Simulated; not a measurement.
# What HF and r²SCAN cost for LiSiS2

LiSiS2 (SMILES [Li-]1[Si]2=[S+][S+]12) has 4 atoms, and is taken here with a charge of +1 and with spin multiplicity 1. A run at the r²SCAN-D4/def2-SVP level (63 basis functions) took 4.8 s, on 1 thread of an AMD EPYC (Zen 3). Every run below took under ten seconds.

Neighbour distances: S–S 2.12 Å, Si–S 2.14 to 2.23 Å, Li–S 2.36 Å, Li–Si 2.81 Å. Single points, computed with an electronic-structure code. Each one ran with 1 thread of an AMD EPYC (Zen 3).

| Method | Basis | Energy (hartree) | Wall time | Notes |
| --- | --- | --- | --- | --- |
| r²SCAN-D4 | def2-SVP (63 functions) | −1092.76662 | 4.8 s | no search from other starts |
| HF | STO-3G (32 functions) | −1079.19119 | 0.91 s |  |

No cost ratio is given, since the runs differ in settings.

The r²SCAN-D4/def2-SVP run was launched with `dft run input.yaml --threads 1 --pin off --max-ram 2610MiB --events-out events.jsonl --progress --plain --runs-dir runs`.

Each time is the wall time of a single run on a shared host, where other jobs can slow it. The program was a development build of December 2026, and later builds may differ in speed. Unless noted, its times include a search for a lower state from other starts. Results belong to these settings; their convergence is not shown here.
